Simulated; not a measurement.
# How long does r²SCAN take for CH4BF2In?

CH4BF2In has 9 atoms, and is taken here as neutral and with spin multiplicity 1. A run at the r²SCAN-D4/def2-SVP level (102 basis functions) needed 3.0 s, on 2 threads of an Intel Xeon at 2.5 GHz (Skylake/Cascade Lake). Every run below took under ten seconds.

Neighbour distances include: In–F 2.09 Å, C–F 1.41 Å, B–C 1.56 Å, C–H 1.09 to 1.10 Å. No bond of normal length joins CH4BF and InF, which come within 2.35 Å. Single points, computed with an electronic-structure code. Hardware for each run: 2 threads of an Intel Xeon at 2.5 GHz (Skylake/Cascade Lake).
- r²SCAN-D4 (def2-SVP, 102 functions; no search from other starts; core potential): 3.0 s; energy −454.93575 hartree
- HF (STO-3G, 51 functions): 1.1 s; energy −5942.98144 hartree

No ratio is drawn from the two times, since the runs differ in settings.

The r²SCAN-D4/def2-SVP run was launched with `dft run input.yaml --threads 2 --pin off --max-ram 4350MiB --events-out events.jsonl --progress --plain --runs-dir runs`.

Each time is the wall time of a single run on a shared host, where other jobs can slow it. The times of the program are those of a development build of December 2026. Unless noted, its times include a search for a lower state from other starts. The results hold for the settings shown, and need not be converged.
